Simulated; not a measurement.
Timings for Si15C: PBEsol and HSE06

The system is a periodic cell of composition Si15C. A run at the HSE06 level (64 atoms, 1×1×1 shifted k mesh) took 16 s, on one NVIDIA GB300 GPU and 8 threads of an Arm Neoverse V2. Every run below took under a minute.

Cell: 64 atoms, space group P1, edges of 10.640, 10.640 and 10.246 Å, angles of 90°, 18.13 Å³ per atom. Single points with forces, populations and analysis of states, run with an electronic-structure code. Settings: plane waves to 420 eV with PAW; a 1×1×1 shifted k mesh; no spin polarisation. Each one ran with one NVIDIA GB300 GPU and 8 threads of an Arm Neoverse V2.

Method  Gap (eV)  Largest force (eV/Å)  Wall time  Notes
PBEsol  0.96      6.278                 2.6 s      also stress
HSE06   1.70      6.691                 16 s

No cost ratio is given, since the runs differ in settings. From PBEsol to HSE06 the gap goes from 0.96 to 1.70 eV. The forces show that the atoms are well away from equilibrium.

Times are wall-clock times, each measured once on a shared host, where other jobs can slow it. Other jobs may have used the GPU too. The program was a development build of December 2026, and later builds may differ in speed. Gaps are read on the k mesh, which can miss the band edges. Results belong to these settings; their convergence is not shown here.
